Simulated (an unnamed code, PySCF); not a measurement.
# C4H10P2: results and run times by method

C4H10P2 (SMILES CC=PCCP) has 16 atoms, and is taken here as neutral and with spin multiplicity 1.

Neighbour distances: C–P 1.67 to 1.87 Å, C–C 1.49 to 1.53 Å, P–H 1.40 Å, C–H 1.08 to 1.10 Å. Single points, computed with the unnamed code. Each one ran with 4 threads of an Arm Neoverse V1.
- r²SCAN-D4 (def2-SVP, 142 functions; no search from other starts): 2.0 s; energy −840.62064 hartree
- HF (STO-3G, 48 functions): 0.20 s; energy −829.22020 hartree

No ratio is drawn from the two times, since the runs differ in settings.

Neighbour distances: C–P 1.67 to 1.87 Å, C–C 1.49 to 1.53 Å, P–H 1.40 Å, C–H 1.08 to 1.10 Å. NMR calculation with field gradients, computed with PySCF 2.14.0 (with in-house routines). Settings: pcSseg-1 (166 functions); density fitting; PBE0. Result: mean C shielding 118.8 ppm, mean H shielding 28.73 ppm, HOMO–LUMO gap 4.99 eV.

The r²SCAN-D4/def2-SVP run was launched with `dft run input.yaml --threads 4 --pin off --max-ram 7830MiB --events-out events.jsonl --progress --plain --runs-dir runs`.

Each time is the wall time of a single run on a shared host, where other jobs can slow it. The times of the unnamed code are those of a development build of December 2026. Unless noted, its times include a search for a lower state from other starts. The results hold for the settings shown, and need not be converged.
